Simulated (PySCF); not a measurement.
# The cost of calculations on GeH2OCl4

GeH2OCl4 has 8 atoms, and is taken here as neutral and with spin multiplicity 1. A run at the CCSD(T)/def2-SVP level (128 basis functions) needed 30 s in PySCF, on 4 threads of an AMD EPYC 9R45 (Zen 5). Every run below took under five minutes.

Neighbour distances: Ge–Cl 2.11 to 2.13 Å, O–H 0.96 Å. No bond of normal length joins GeCl4 and H2O, which come within 3.09 Å. Single points, computed with PySCF 2.14.0. Settings: def2-TZVPP (275 functions); density fitting. Each run used 2 threads of an Intel Xeon Platinum 8375C (Ice Lake).

| Method | Energy (hartree) | HOMO–LUMO gap (eV) | Dipole (D) | Wall time | Notes |
| --- | --- | --- | --- | --- | --- |
| PBE-D4 | −3993.36899 | 4.24 | 2.08 | 36 s |  |
| SVWN5 | −3984.89880 | 4.13 | 2.15 | 25 s |  |
| r²SCAN-D4 | −3994.34398 | 4.89 | 2.15 | 63 s |  |
| B3LYP-D4 | −3994.62103 | 6.43 | 2.13 | 31 s |  |
| PBE0-D4 | −3993.56931 | 7.03 | 2.15 | 30 s |  |
| ωB97M-V | −3994.28171 | 11.55 | 2.16 | 1.8 min |  |
| PBE-QIDH | −3992.84570 | – | – | 25 s | 35 frozen orbitals |

On like hardware and at like settings, r²SCAN-D4 took about 1.8 times as long as PBE-D4, ωB97M-V about 3.0 times and PBE-QIDH about 0.71 times. A ratio under one can come from fewer iterations or a quieter host.

Neighbour distances: Ge–Cl 2.11 to 2.13 Å, O–H 0.96 Å. No bond of normal length joins GeCl4 and H2O, which come within 3.09 Å. Single points, run with PySCF 2.14.0. Settings: density fitting. Each one ran with 4 threads of an AMD EPYC 9R45 (Zen 5).

| Method | Basis | Energy (hartree) | Correlation energy (hartree) | Wall time | Notes |
| --- | --- | --- | --- | --- | --- |
| MP2 | def2-TZVPP (275 functions) | −3990.92186 | −1.25616 | 2.8 s | 30 frozen orbitals |
| CCSD(T) | def2-SVP (128 functions) | −3989.68511 | −1.01888 | 30 s | 30 frozen orbitals |

No ratio is drawn from the two times, since the runs differ in settings.

The CCSD(T)/def2-SVP run was launched with `python input.py`.

Each time is the wall time of a single run on a shared host, where other jobs can slow it. Results belong to these settings; their convergence is not shown here.
